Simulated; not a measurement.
# K2PtBr4: results and run times by method

The system is a crystal of composition K2PtBr4. A run at the HSE06 level (7 atoms, 2×2×4 k mesh) took 32 s, on 4 threads of an Intel Xeon 6975P-C (Granite Rapids).

Cell: 7 atoms, space group P4/mmm, edges of 7.404, 7.404 and 4.344 Å, angles of 90°, 34.02 Å³ per atom. Single points with forces, stress and bands on a path, computed with an electronic-structure code. Settings: no spin polarisation. Each run used 4 threads of an Intel Xeon 6975P-C (Granite Rapids).

| Method | Basis | k mesh | Gap (eV) | Pressure (GPa) | Largest force (eV/Å) | Wall time | Notes |
| --- | --- | --- | --- | --- | --- | --- | --- |
| PBE | PAW, 420 eV | 4×4×6 | 1.43 | 0.9 | 0.121 | 4.1 s |  |
| r²SCAN | PAW, 500 eV | 4×4×6 | 1.75 | 0.0 | 0.001 | 4.1 s |  |
| HSE06 | PAW, 420 eV | 2×2×4 | 2.82 | 0.2 | 0.146 | 32 s |  |
| PBE0 | PAW, 420 eV | 2×2×4 | 3.57 | 0.2 | 0.136 | 31 s | also fields on a grid |

No ratio to PBE is drawn for r²SCAN, HSE06 or PBE0, since the runs differ in settings.

Starting cell: 7 atoms, space group P4/mmm, edges of 7.505, 7.505 and 4.477 Å, angles of 90°, 36.02 Å³ per atom. Relaxation of cell and atoms, computed with an electronic-structure code. Further output: fields on a grid. Settings: plane waves to 500 eV with PAW; a 4×4×6 k mesh; no spin polarisation. r²SCAN took 21 s on 4 threads of an Intel Xeon 6975P-C (Granite Rapids). Result: relaxed volume 34.02 Å³/atom, gap 1.75 eV.

The HSE06 run was launched with `dft run input.yaml --threads 4 --pin off --max-ram 5529MiB --backend cpu --events-out ev --progress --plain --runs-dir out`.

Each time is the wall time of a single run on a shared host, where other jobs can slow it. The times of the program are those of a development build of December 2026. Gaps are read on the k mesh, which can miss the band edges. The results hold for the settings shown, and need not be converged.
